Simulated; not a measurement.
# Ti7SnO16 at 2 levels of theory: results, times and hardware

The system is a periodic cell of composition Ti7SnO16. A run at the r²SCAN level (72 atoms, 1×1×1 shifted k mesh) took 4.9 s, on one NVIDIA GB300 GPU and 8 threads of an Arm Neoverse V2. Every run below took under a minute.

Cell: 72 atoms, space group P1, edges of 9.246, 9.246 and 8.926 Å, angles of 90°, 10.60 Å³ per atom. Single point with forces, populations and analysis of states, run with an electronic-structure code. Settings: plane waves to 500 eV with PAW; a 1×1×1 shifted k mesh; no spin polarisation; symmetry off. r²SCAN took 4.9 s on one NVIDIA GB300 GPU and 8 threads of an Arm Neoverse V2. Result: gap 2.63 eV, largest force 0.203 eV/Å.

Starting cell: 72 atoms, space group P1, edges of 9.225, 9.225 and 8.915 Å, angles of 90°, 10.54 Å³ per atom. Relaxation of the atoms and part of the cell, computed with an electronic-structure code. Further output: populations. Settings: plane waves to 420 eV with PAW; a 1×1×1 shifted k mesh; no spin polarisation; symmetry off. PBEsol took 11 s on one NVIDIA GB300 GPU and 8 threads of an Arm Neoverse V2. Result: relaxed volume 10.60 Å³/atom, gap 2.22 eV.

The r²SCAN run was launched with `dft run in.yaml --threads 8 --pin off --max-ram 118750MiB --runs-dir r --events-out ev --progress --plain --backend cuda --devices 0,`.

Times are wall-clock times, each measured once on a shared host, where other jobs can slow it. Other jobs may have used the GPU too. The times of the program are those of a development build of December 2026. Gaps are read on the k mesh, which can miss the band edges. The 1×1×1 mesh is coarse, and a denser one would cost more. The results hold for the settings shown, and need not be converged.
